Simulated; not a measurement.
# What HF and r²SCAN cost for SnSiNH3

SnSiNH3 (SMILES N[SiH]=[Sn]) has 6 atoms, and is taken here as neutral and with spin multiplicity 1. A run at the r²SCAN-D4/def2-SVP level (73 basis functions) needed 1.1 s, on 2 threads of an Arm Neoverse V1.

Neighbour distances: Sn–Si 2.42 Å, Si–N 1.73 Å, Si–H 1.47 Å, N–H 1.01 Å. Single points, run with an electronic-structure code. Each run used 2 threads of an Arm Neoverse V1.
- r²SCAN-D4 (def2-SVP, 73 functions; no search from other starts; core potential): 1.1 s; energy −560.20224 hartree
- HF (STO-3G, 44 functions): 0.40 s; energy −6304.26829 hartree

No cost ratio is given, since the runs differ in settings.

The r²SCAN-D4/def2-SVP run was launched with `dft run input.yaml --threads 2 --pin off --max-ram 4350MiB --events-out events.jsonl --progress --plain --runs-dir runs`.

Times are wall-clock times, each measured once on a host shared with other jobs, which makes it rough. The program was a development build of December 2026, and later builds may differ in speed. Unless noted, its times include a search for a lower state from other starts. The results hold for the settings shown, and need not be converged.
